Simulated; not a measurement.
# C4H5F: results and run times by method

C4H5F has 10 atoms, and is taken here with a charge of +1 and with spin multiplicity 2. A run at the CCSD(T)/def2-TZVPP level (225 basis functions) finished in 6.0 s, on one NVIDIA H100 GPU and 2 threads of an AMD EPYC 7R13 (Zen 3).

Neighbour distances: C–F 1.33 Å, C–C 1.33 to 1.45 Å, C–H 1.08 to 1.09 Å. Single points, run with an electronic-structure code. Settings: unrestricted.

| Method | Basis | Energy (hartree) | Correlation energy (hartree) | Wall time | Hardware | Notes |
| --- | --- | --- | --- | --- | --- | --- |
| PBE-D4 | def2-TZVPP (225 functions) | −254.71076 | – | 3.4 s | 2 threads, AMD EPYC 7R13 (Zen 3) |  |
| r²SCAN-D4 | def2-TZVPP (225 functions) | −254.87368 | – | 6.5 s | 2 threads, AMD EPYC 7R13 (Zen 3) |  |
| B3LYP-D4 | def2-TZVPP (225 functions) | −255.02299 | – | 4.7 s | 2 threads, AMD EPYC 7R13 (Zen 3) |  |
| PBE0-D4 | def2-TZVPP (225 functions) | −254.72206 | – | 4.6 s | 2 threads, AMD EPYC 7R13 (Zen 3) |  |
| ωB97M-V | def2-TZVPP (225 functions) | −254.90464 | – | 18 s | 2 threads, AMD EPYC 7R13 (Zen 3) |  |
| B2PLYP | def2-TZVPP (225 functions) | −254.80781 | – | 8.5 s | 2 threads, AMD EPYC 7R13 (Zen 3) | 5 frozen orbitals |
| MP2 | def2-QZVPP (435 functions) | −254.49474 | −0.89059 | 3.3 s | 1 × NVIDIA H100 + 2 threads, AMD EPYC 7R13 (Zen 3) | 5 frozen orbitals |
| CCSD(T) | def2-TZVPP (225 functions) | −254.49784 | −0.90488 | 6.0 s | 1 × NVIDIA H100 + 2 threads, AMD EPYC 7R13 (Zen 3) | 5 frozen orbitals |

No ratio to PBE-D4/def2-TZVPP is drawn for the higher levels, because of different hardware or settings or searches for a lower state.

The CCSD(T)/def2-TZVPP run was launched with `dft run in.yaml --threads 2 --pin off --events-out ev --progress --plain --max-ram 22528MiB --backend cuda --devices 0, --max-vram 18GiB`.

Each time is the wall time of a single run on a shared host, where other jobs can slow it. Other jobs may have used the GPU too. The times of the program are those of a development build of December 2026. Unless noted, its times include a search for a lower state from other starts. Results belong to these settings; their convergence is not shown here.
